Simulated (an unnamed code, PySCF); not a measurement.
# What r²SCAN cost for C3H13PSi2

C3H13PSi2 (SMILES CC(C)[SiH2]P[SiH3]) has 19 atoms, and is taken here as neutral and with spin multiplicity 1.

Neighbour distances include: Si–P 2.23 to 2.24 Å, Si–C 1.91 Å, C–C 1.53 Å, P–H 1.38 Å. Single points, computed with the unnamed code. Hardware for each run: 4 threads of an Arm Neoverse V1.
- r²SCAN-D4 (def2-SVP, 161 functions; no search from other starts): 2.8 s; energy −1041.95809 hartree
- HF (STO-3G, 55 functions): 0.26 s; energy −1027.95802 hartree

No cost ratio is given, since the runs differ in settings.

Another geometry was used too. Neighbour distances include: Si–P 2.23 to 2.24 Å, Si–C 1.91 Å, C–C 1.52 to 1.53 Å, P–H 1.38 Å. NMR calculation, computed with PySCF 2.14.0 (with in-house routines). Settings: pcSseg-1 (188 functions); density fitting; PBE0. Result: mean C shielding 166.4 ppm, mean H shielding 29.47 ppm, HOMO–LUMO gap 7.25 eV.

The r²SCAN-D4/def2-SVP run was launched with `dft run input.yaml --threads 4 --pin off --max-ram 7830MiB --events-out events.jsonl --progress --plain --runs-dir runs`.

Each time is the wall time of a single run on a host shared with other jobs, which makes it rough. The times of the unnamed code are those of a development build of December 2026. Unless noted, its times include a search for a lower state from other starts. The results hold for the settings shown, and need not be converged.
